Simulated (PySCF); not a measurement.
# C4H6GaNO2 at 2 levels of theory: results, times and hardware

C4H6GaNO2 (SMILES [H]N=CC1=C[O][GaH2-][O+]=C1) has 14 atoms, and is taken here as neutral and with spin multiplicity 1. An NMR calculation at the PBE0/pcSseg-1 level (190 basis functions) needed 47 s in PySCF, on 1 thread of an Arm Neoverse N1. Every run below took under five minutes.

Neighbour distances include: Ga–O 1.96 to 1.97 Å, C–O 1.26 Å, C–N 1.27 Å, C–C 1.40 to 1.46 Å. NMR calculations, run with PySCF 2.14.0 (with in-house routines). Settings: pcSseg-1 (190 functions); density fitting. Each one ran with 1 thread of an Arm Neoverse N1.

| Method | Mean C shielding (ppm) | Mean H shielding (ppm) | HOMO–LUMO gap (eV) | Wall time | Notes |
| --- | --- | --- | --- | --- | --- |
| PBE0 | 14.3 | 23.78 | 5.00 | 47 s | continuum solvent, tetrahydrofuran |
| ωB97X-D | 14.7 | 23.93 | 8.50 | 65 s |  |

No ratio is drawn from the two times, since the runs differ in settings.

Times are wall-clock times, each measured once on a shared host, where other jobs can slow it. Results belong to these settings; their convergence is not shown here.
